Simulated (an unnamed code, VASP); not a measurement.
# How long does r²SCAN take for MoTl2O4?

The system is a crystal of composition MoTl2O4. A relaxation of cell and atoms at the r²SCAN+rVV10 level (7 atoms, 4×4×6 k mesh) needed 82 s in the unnamed code, on 4 threads of an Arm Neoverse V1.

Starting cell: 7 atoms, space group P-42m, edges of 6.121, 6.121 and 4.881 Å, angles of 90°, 26.12 Å³ per atom. Relaxation of cell and atoms, run with the unnamed code. Further output: fields on a grid. Settings: plane waves to 500 eV with PAW; a 4×4×6 k mesh; no spin polarisation. r²SCAN+rVV10 took 82 s on 4 threads of an Arm Neoverse V1. Result: relaxed volume 25.89 Å³/atom, gap 2.35 eV.

The cell is the same as at the start above. Single point with forces and stress, run with VASP 6.6.1. Settings: plane waves to 600 eV with PAW (Mo_sv, O, Tl_d); a 4×4×4 k mesh; no spin polarisation; PBEsol. Result: gap 2.17 eV, pressure 0.1 GPa, largest force 0.107 eV/Å.

The r²SCAN+rVV10 run was launched with `dft run input.yaml --threads 4 --pin off --max-ram 4608MiB --backend cpu --events-out ev --progress --plain --runs-dir out`.

Times are wall-clock times, each measured once on a shared host, where other jobs can slow it. The times of the unnamed code are those of a development build of December 2026. Gaps are read on the k mesh, which can miss the band edges. The results hold for the settings shown, and need not be converged.
